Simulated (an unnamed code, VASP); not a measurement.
# How long does HSE06 take for B32N32?

The system is a disordered cell of composition B32N32. A run at the HSE06 level (64 atoms, 1×1×1 k mesh) needed 14 min in VASP, with 1 MPI rank on an AMD EPYC 7R13 (Zen 3).

Cell: 64 atoms, edges of 7.789 Å, angles of 90°, 7.38 Å³ per atom. Single points with forces and stress, computed with VASP 6.6.1. Settings: plane waves to 520 eV with PAW (B, N); a 1×1×1 k mesh; no spin polarisation.

| Method | Gap (eV) | Pressure (GPa) | Largest force (eV/Å) | Wall time | Hardware | Notes |
| --- | --- | --- | --- | --- | --- | --- |
| PBEsol | 1.51 | −1.6 | 0.058 | 5.4 min | 1 MPI rank, Intel Xeon Platinum 8259CL (Cascade Lake) |  |
| HSE06 | 2.72 | −4.5 | 0.439 | 14 min | 1 MPI rank, AMD EPYC 7R13 (Zen 3) | PRECFOCK = Fast |

No ratio is drawn from the two times, since the runs differ in hardware and settings. From PBEsol to HSE06 the gap goes from 1.51 to 2.72 eV. The time of HSE06 includes a first step with PBE, which took 5.1 min. A busy host probably lengthened the run of HSE06.

The cell is the same as above. Single point with forces, populations and analysis of states, run with the unnamed code. Settings: plane waves to 420 eV with PAW; a 1×1×1 k mesh; no spin polarisation. HSE06 result: gap 2.68 eV, largest force 0.452 eV/Å.

Each step of the HSE06 (VASP) run was launched with `mpirun -np 1 vasp_gam > vasp.out`.

Each time is the wall time of a single run on a host shared with other jobs, which makes it rough. Gaps lie between the cell's highest filled and lowest empty level on the k mesh. The 1×1×1 mesh is coarse, and a denser one would cost more. The results hold for the settings shown, and need not be converged.
